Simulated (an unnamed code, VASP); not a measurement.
# How long does HSE06 take for LiSi16C16?

The system is a supercell of composition LiSi16C16 with a charge of −1 per cell. A run at the HSE06 level (33 atoms, 1×1×1 shifted k mesh) took 5.0 min in VASP, with 1 MPI rank on an AMD EPYC (Zen 5).

Cell: 33 atoms, edges of 7.586 Å, angles of 109.5°, 10.18 Å³ per atom. Single points with forces and stress, run with VASP 6.6.1. Settings: a 1×1×1 shifted k mesh; no spin polarisation.

| Method | Basis | Largest force (eV/Å) | Wall time | Hardware | Notes |
| --- | --- | --- | --- | --- | --- |
| PBE | PAW (C, Li_sv, Si), 650 eV | 0.050 | 1.8 min | 1 MPI rank, Intel Xeon (Emerald Rapids) |  |
| r²SCAN | PAW (C, Li_sv, Si), 720 eV | 0.164 | 6.7 min | 1 MPI rank, AMD EPYC (Zen 5) | symmetry off |
| HSE06 | PAW (C, Li_sv, Si), 650 eV | 0.092 | 5.0 min | 1 MPI rank, AMD EPYC (Zen 5) | PRECFOCK = Fast; symmetry off |

No ratio to PBE is drawn for r²SCAN or HSE06, since the runs differ in hardware and settings. The times of r²SCAN and HSE06 include a first step with PBE, which took 1.7 min and 65 s.

The cell is the same as above. Single points with forces, computed with the unnamed code. Settings: a 1×1×1 shifted k mesh; no spin polarisation. Hardware for each run: one NVIDIA H100 GPU and 2 threads of an AMD EPYC 7R13 (Zen 3).

| Method | Basis | Gap (eV) | Largest force (eV/Å) |
| --- | --- | --- | --- |
| PBE | PAW (an earlier set), 550 eV | 1.31 | 0.034 |
| r²SCAN | PAW (an earlier set), 500 eV | 1.59 | 0.158 |

Each step of the HSE06 run was launched with `mpirun -np 1 vasp_std > vasp.out`.

Times are wall-clock times, each measured once on a host shared with other jobs, which makes it rough. The unnamed code was a development build of December 2026. Gaps lie between the cell's highest filled and lowest empty level on the k mesh. The 1×1×1 mesh is coarse, and a denser one would cost more. The results hold for the settings shown, and need not be converged.
